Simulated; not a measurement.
# How long does r²SCAN take for SnGeH4?

SnGeH4 has 6 atoms, and is taken here as neutral and with spin multiplicity 1. A run at the r²SCAN-D4/def2-SVP level (78 basis functions) took 2.1 s, on 1 thread of an Arm Neoverse V1. Every run below took under ten seconds.

Neighbour distances: Sn–Ge 2.66 Å, Sn–H 1.84 Å, Ge–H 1.65 Å. No bond of normal length joins SnGeH2, H and H, which come within 0.81 Å. Single points, run with an electronic-structure code. Each run used 1 thread of an Arm Neoverse V1.
- r²SCAN-D4 (def2-SVP, 78 functions; no search from other starts; core potential): 2.1 s; energy −2293.41981 hartree
- HF (STO-3G, 49 functions): 0.62 s; energy −8017.19304 hartree

No ratio is drawn from the two times, since the runs differ in settings.

The r²SCAN-D4/def2-SVP run was launched with `dft run input.yaml --threads 1 --pin off --max-ram 2610MiB --events-out events.jsonl --progress --plain --runs-dir runs`.

Each time is the wall time of a single run on a host shared with other jobs, which makes it rough. The program was a development build of December 2026, and later builds may differ in speed. Unless noted, its times include a search for a lower state from other starts. The results hold for the settings shown, and need not be converged.
